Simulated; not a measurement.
# The cost of calculations on C9H12O3Se

C9H12O3Se (SMILES CC(C)(C)OC(=O)Oc1ccc[se]1) has 25 atoms, and is taken here as neutral and with spin multiplicity 1. A run at the CCSD(T)/def2-TZVPP level (588 basis functions) needed 1.7 min, on one NVIDIA H100 GPU and 11 threads of an AMD EPYC 7R13 (Zen 3).

Neighbour distances: C–Se 1.86 to 1.87 Å, C–O 1.20 to 1.47 Å, C–C 1.36 to 1.52 Å, C–H 1.08 to 1.09 Å. Single points, run with an electronic-structure code. Each run used one NVIDIA H100 GPU and 11 threads of an AMD EPYC 7R13 (Zen 3).

| Method | Basis | Energy (hartree) | Correlation energy (hartree) | HOMO–LUMO gap (eV) | Dipole (D) | Wall time | Notes |
| --- | --- | --- | --- | --- | --- | --- | --- |
| LDA | def2-TZVPP (588 functions) | −2969.40777 | – | 4.00 | – | 2.2 s |  |
| revPBE-D4 | def2-TZVPP (588 functions) | −2977.34861 | – | 4.04 | – | 2.1 s |  |
| B97M-V | def2-TZVPP (588 functions) | −2977.15731 | – | 4.42 | – | 2.8 s |  |
| r²SCAN-D4 | def2-TZVPP (588 functions) | −2977.32660 | – | 4.36 | 2.24 | 2.6 s | also forces |
| HSE06-D4 | def2-TZVPP (588 functions) | −2976.69148 | – | 5.17 | – | 2.6 s |  |
| PBE0-D4 | def2-TZVPP (588 functions) | −2976.72006 | – | 5.94 | – | 2.1 s |  |
| ωB97X-V | def2-TZVPP (588 functions) | −2977.24924 | – | 10.20 | – | 3.1 s |  |
| PBE-QIDH | def2-TZVPP (588 functions) | −2976.29541 | – | – | – | 3.6 s | 21 frozen orbitals |
| MP2 | def2-QZVPP (1133 functions) | −2975.41695 | −2.89730 | – | – | 9.0 s | 21 frozen orbitals |
| RPA@PBE | def2-TZVPP (588 functions) | −2976.11866 | −3.82315 | – | – | 4.1 s | 21 frozen orbitals |
| CCSD(T) | def2-TZVPP (588 functions) | −2975.05461 | −2.60731 | – | – | 1.7 min | 21 frozen orbitals |

No ratio to LDA/def2-TZVPP is drawn for the higher levels, because of different settings or a GPU on a shared host.

The CCSD(T)/def2-TZVPP run was launched with `dft run in.yaml --threads 11 --pin off --events-out ev --progress --plain --max-ram 110592MiB --backend cuda --devices 0, --max-vram 75GiB`.

Times are wall-clock times, each measured once on a host shared with other jobs, which makes it rough. The program was a development build of December 2026, and later builds may differ in speed. Unless noted, its times include a search for a lower state from other starts. Results belong to these settings; their convergence is not shown here.
